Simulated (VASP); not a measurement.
# Ru at 3 levels of theory: results, times and hardware

The system is a crystal of composition Ru. A relaxation of cell and atoms at the r²SCAN level (3 atoms, 6×6×6 k mesh) needed 4.6 min in VASP, with 1 MPI rank on an Intel Xeon 6975P-C (Granite Rapids). Every run below took under five minutes.

Starting cell: 3 atoms, space group P6/mmm, edges of 4.464, 4.464 and 2.737 Å, angles of 90°, 90° and 120°, 15.75 Å³ per atom. Relaxations of cell and atoms, computed with VASP 6.6.1. Settings: plane waves to 600 eV with PAW (Ru_pv); a 6×6×6 k mesh; no spin polarisation.
- PBE: 2.5 min with 1 MPI rank on an AMD EPYC 9R45 (Zen 5); relaxed volume 14.13 Å³/atom, no gap
- PBEsol: 2.3 min with 1 MPI rank on an Intel Xeon Platinum 8488C (Sapphire Rapids); relaxed volume 13.67 Å³/atom, no gap
- r²SCAN: 4.6 min with 1 MPI rank on an Intel Xeon 6975P-C (Granite Rapids); relaxed volume 13.91 Å³/atom, no gap

No ratio to PBE is drawn for r²SCAN, since the runs differ in hardware and settings. The cell relaxes to 13.91 Å³ per atom with r²SCAN, against 14.13 with PBE. The time of r²SCAN includes a first step with PBE, which took 11 s.

Each step of the r²SCAN run was launched with `mpirun -np 1 vasp_std > vasp.out`.

Times are wall-clock times, each measured once on a host shared with other jobs, which makes it rough. The results hold for the settings shown, and need not be converged.
